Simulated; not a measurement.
# In2SbAs: results and run times by method

The system is a crystal of composition In2SbAs. A run at the HSE06 level (8 atoms, 4×2×2 k mesh) needed 69 s, on one NVIDIA H100 GPU and 2 threads of an AMD EPYC 7R13 (Zen 3). Every run below took under five minutes.

Cell: 8 atoms, space group Pmc2_1, edges of 4.468, 7.738 and 7.352 Å, angles of 90°, 31.77 Å³ per atom. Single points with forces, stress and bands on a path, run with an electronic-structure code. Settings: no spin polarisation.

| Method | Basis | k mesh | Gap (eV) | Pressure (GPa) | Largest force (eV/Å) | Wall time | Hardware | Notes |
| --- | --- | --- | --- | --- | --- | --- | --- | --- |
| PBE | PAW, 420 eV | 6×4×4 | none | 1.6 | 0.017 | 56 s | 2 threads, AMD EPYC 7R13 (Zen 3) |  |
| r²SCAN | PAW, 500 eV | 6×4×4 | none | 0.0 | 0.003 | 48 s | 2 threads, AMD EPYC 7R13 (Zen 3) |  |
| HSE06 | PAW, 420 eV | 4×2×2 | 0.15 | −0.3 | 0.058 | 69 s | 1 × NVIDIA H100 + 2 threads, AMD EPYC 7R13 (Zen 3) | also fields on a grid |

No ratio to PBE is drawn for r²SCAN or HSE06, since the runs differ in hardware or settings.

Starting cell: 8 atoms, space group Pmc2_1, edges of 4.527, 7.832 and 7.435 Å, angles of 90°, 32.95 Å³ per atom. Relaxation of cell and atoms, run with an electronic-structure code. Settings: plane waves to 500 eV with PAW; a 6×4×4 k mesh; no spin polarisation. r²SCAN took 2.7 min on 2 threads of an AMD EPYC 7R13 (Zen 3). Result: relaxed volume 31.77 Å³/atom, gap 0.10 eV.

The r²SCAN (relaxation) run was launched with `dft run input.yaml --threads 2 --pin off --max-ram 20275MiB --backend cpu --events-out ev --progress --plain --runs-dir out`.

Each time is the wall time of a single run on a host shared with other jobs, which makes it rough. Other jobs may have used the GPU too. The program was a development build of December 2026, and later builds may differ in speed. Gaps are read on the k mesh, which can miss the band edges. Results belong to these settings; their convergence is not shown here.
